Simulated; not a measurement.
CHCuFGaO at 2 levels of theory: results, times and hardware

CHCuFGaO has 6 atoms, and is taken here as neutral and with spin multiplicity 1. A run at the r²SCAN-D4/def2-SVP level (110 basis functions) finished in 3.0 s, on 2 threads of an Arm Neoverse V1. Every run below took under ten seconds.

Neighbour distances include: Cu–Ga 2.67 Å, Ga–F 1.97 Å, Cu–F 1.93 Å, Ga–C 2.45 Å. Single points, run with an electronic-structure code. Each run used 2 threads of an Arm Neoverse V1.

Method     Basis                     Energy (hartree)  Wall time  Notes
r²SCAN-D4  def2-SVP (110 functions)  −3778.39660       3.0 s      no search from other starts
HF         STO-3G (52 functions)     −3730.93757       3.9 s

No cost ratio is given, since the runs differ in settings.

The r²SCAN-D4/def2-SVP run was launched with:
    dft run input.yaml --threads 2 --pin off --max-ram 4350MiB --events-out events.jsonl --progress --plain --runs-dir runs

Times are wall-clock times, each measured once on a shared host, where other jobs can slow it. The times of the program are those of a development build of December 2026. Unless noted, its times include a search for a lower state from other starts. Results belong to these settings; their convergence is not shown here.
